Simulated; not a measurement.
How long does G₀W₀@PBE take for BeCl2?

The system is a crystal of composition BeCl2. A run at the G₀W₀@PBE level (3 atoms, 4×4×4 k mesh) needed 3.4 min, on 2 threads of an Arm Neoverse V1.

Cell: 3 atoms, space group R-3m, edges of 6.014 Å, angles of 31.3°, 17.39 Å³ per atom. Single points, run with an electronic-structure code. Settings: no spin polarisation.

Method      Basis        k mesh    Gap (eV)  Pressure (GPa)  Largest force (eV/Å)  Wall time  Hardware                                                 Notes
PBE         PAW, 420 eV  10×10×10  5.52      1.5             0.052                 2.5 s      2 threads, Arm Neoverse V1                               also forces, stress and bands on a path
r²SCAN      PAW, 500 eV  10×10×10  6.13      0.8             0.037                 7.1 s      2 threads, Arm Neoverse V1                               also forces, stress and bands on a path
HSE06       PAW, 420 eV  4×4×4     6.96      0.4             0.207                 6.3 s      4 threads, Arm Neoverse V1                               also forces, stress and fields on a grid
PBE0        PAW, 420 eV  6×6×6     7.60      0.2             0.189                 4.7 min    2 threads, Intel Xeon at 2.5 GHz (Skylake/Cascade Lake)  also forces, stress, bands on a path and fields on a grid
G₀W₀@HSE06  PAW, 420 eV  4×4×4     8.35      –               –                     2.4 min    2 threads, Arm Neoverse V1                               196 empty bands; screening to 140 eV; contour deformation
G₀W₀@LDA    PAW, 420 eV  4×4×4     7.68      –               –                     62 s       2 threads, Arm Neoverse V1                               196 empty bands; screening to 140 eV; contour deformation
G₀W₀@PBE    PAW, 420 eV  4×4×4     7.91      –               –                     3.4 min    2 threads, Arm Neoverse V1                               360 empty bands; screening to 210 eV; contour deformation

No ratio to PBE is drawn for the higher levels, since the runs differ in hardware or settings. The 8.35 eV of G₀W₀@HSE06 is a quasiparticle gap; its starting point has 6.96 eV.

Starting cell: 3 atoms, space group R-3m, edges of 6.063 Å, angles of 30.9°, 17.40 Å³ per atom. Relaxations of cell and atoms, computed with an electronic-structure code. Settings: an 8×8×8 k mesh; no spin polarisation. Each run used 2 threads of an Intel Xeon at 2.5 GHz (Skylake/Cascade Lake).

Method        Basis        Relaxed volume (Å³/atom)  Gap (eV)  Wall time
PBE-D4        PAW, 420 eV  17.61                     5.55      10 s
r²SCAN+rVV10  PAW, 500 eV  17.39                     6.08      58 s

No cost ratio is given, since the runs differ in settings.

The G₀W₀@PBE run was launched with:
    dft run input.yaml --threads 2 --pin off --max-ram 3686MiB --backend cpu --events-out ev --progress --plain --runs-dir out

Each time is the wall time of a single run on a shared host, where other jobs can slow it. The program was a development build of December 2026, and later builds may differ in speed. Gaps are read on the k mesh, which can miss the band edges. The results hold for the settings shown, and need not be converged.
